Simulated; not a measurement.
# C2H10B2O2: results and run times by method

C2H10B2O2 (SMILES C[BH-]1[OH+][BH-](C)[OH+]1) has 16 atoms, and is taken here as neutral and with spin multiplicity 1. A run at the CCSD(T)/def2-TZVPP level (326 basis functions) needed 27 min, on 4 threads of an Arm Neoverse V1.

Neighbour distances include: B–O 1.57 Å, B–C 1.57 Å, O–H 0.96 Å, C–H 1.09 Å. Single points, run with an electronic-structure code. Each one ran with 4 threads of an Arm Neoverse V1.

| Method | Basis | Energy (hartree) | Correlation energy (hartree) | HOMO–LUMO gap (eV) | Dipole (D) | Wall time | Notes |
| --- | --- | --- | --- | --- | --- | --- | --- |
| BLYP-D4 | def2-TZVPP (326 functions) | −282.50620 | – | 6.07 | – | 3.4 s |  |
| revPBE-D4 | def2-TZVPP (326 functions) | −282.53578 | – | 6.18 | – | 3.4 s |  |
| B97M-V | def2-TZVPP (326 functions) | −282.58036 | – | 6.83 | – | 15 s |  |
| r²SCAN-D4 | def2-TZVPP (326 functions) | −282.44274 | – | 7.14 | 1.93 | 7.5 s | also forces |
| BHLYP-D4 | def2-TZVPP (326 functions) | −282.46158 | – | 10.50 | – | 5.0 s |  |
| HSE06-D4 | def2-TZVPP (326 functions) | −282.25768 | – | 7.68 | – | 5.5 s |  |
| PBE0-D4 | def2-TZVPP (326 functions) | −282.27445 | – | 8.45 | – | 4.7 s |  |
| PBE-QIDH | def2-TZVPP (326 functions) | −282.23369 | – | – | – | 9.5 s | 6 frozen orbitals |
| MP2 | def2-QZVPP (642 functions) | −282.02985 | −1.14828 | – | – | 51 s | 6 frozen orbitals |
| RPA@PBE | def2-TZVPP (326 functions) | −282.57098 | −1.76239 | – | – | 11 s | 6 frozen orbitals |
| CCSD(T) | def2-TZVPP (326 functions) | −282.03377 | −1.16520 | – | – | 27 min | 6 frozen orbitals |

At the same numerical settings on the same kind of machine, PBE-QIDH/def2-TZVPP took about 2.8 times as long as BLYP-D4/def2-TZVPP, RPA@PBE/def2-TZVPP about 3.1 times and CCSD(T)/def2-TZVPP about 470 times. No ratio to BLYP-D4/def2-TZVPP is drawn for r²SCAN-D4/def2-TZVPP or MP2/def2-QZVPP, since the runs differ in settings.

The CCSD(T)/def2-TZVPP run was launched with `dft run in.yaml --threads 4 --pin off --events-out ev --progress --plain --max-ram 11315MiB`.

Each time is the wall time of a single run on a shared host, where other jobs can slow it. The times of the program are those of a development build of December 2026. Unless noted, its times include a search for a lower state from other starts. Results belong to these settings; their convergence is not shown here.
